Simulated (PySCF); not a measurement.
# Timings for C6H12FNSi: BP86 and B97-2

C6H12FNSi (SMILES C=CCN([SiH3])C1CC1F) has 21 atoms, and is taken here as neutral and with spin multiplicity 1. An NMR calculation at the B97-2/6-31G* level (154 basis functions) needed 19 s in PySCF, on 1 thread of an Arm Neoverse V2. Every run below took under a minute.

Neighbour distances include: Si–N 1.73 Å, C–F 1.36 Å, C–N 1.45 to 1.48 Å, C–C 1.32 to 1.50 Å. NMR calculation, run with PySCF 2.14.0 (with in-house routines). Settings: 6-31G* (154 functions); density fitting. B97-2 took 19 s on 1 thread of an Arm Neoverse V2. Result: mean C shielding 126.6 ppm, mean H shielding 28.63 ppm, HOMO–LUMO gap 6.17 eV.

The geometry is the same as above. Single point, run with PySCF 2.14.0 (with in-house routines). Settings: 6-31+G* (190 functions); density fitting. BP86 took 32 s on 1 thread of an Arm Neoverse V2. Result: energy −679.87022 hartree, HOMO–LUMO gap 3.98 eV, dipole 1.76 D.

Each time is the wall time of a single run on a host shared with other jobs, which makes it rough. Results belong to these settings; their convergence is not shown here.
